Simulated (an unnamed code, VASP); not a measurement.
# How long does r²SCAN take for Cs2LiF3?

The system is a crystal of composition Cs2LiF3. A relaxation of cell and atoms at the r²SCAN+rVV10 level (6 atoms, 12×12×4 k mesh) finished in 31 s in the unnamed code, on 2 threads of an AMD EPYC 9R45 (Zen 5).

Starting cell: 6 atoms, space group P-3m1, edges of 3.755, 3.755 and 9.690 Å, angles of 90°, 90° and 120°, 19.72 Å³ per atom. Relaxation of cell and atoms, run with the unnamed code. Settings: plane waves to 500 eV with PAW; a 12×12×4 k mesh; no spin polarisation. r²SCAN+rVV10 took 31 s on 2 threads of an AMD EPYC 9R45 (Zen 5). Result: relaxed volume 19.67 Å³/atom, gap 6.00 eV.

The cell is the same as at the start above. Single point with forces and stress, run with VASP 6.6.1. Settings: plane waves to 750 eV with PAW (Cs_sv, F, Li_sv); a 6×6×2 k mesh; no spin polarisation; PBEsol with 1 MPI rank on an Intel Xeon. Result: gap 5.48 eV, pressure 0.0 GPa, largest force 0.017 eV/Å.

The r²SCAN+rVV10 run was launched with `dft run input.yaml --threads 2 --pin off --max-ram 2211MiB --backend cpu --events-out ev --progress --plain --runs-dir out`.

Times are wall-clock times, each measured once on a host shared with other jobs, which makes it rough. The unnamed code was a development build of December 2026, and later builds may differ in speed. Gaps are read on the k mesh, which can miss the band edges. Results belong to these settings; their convergence is not shown here.
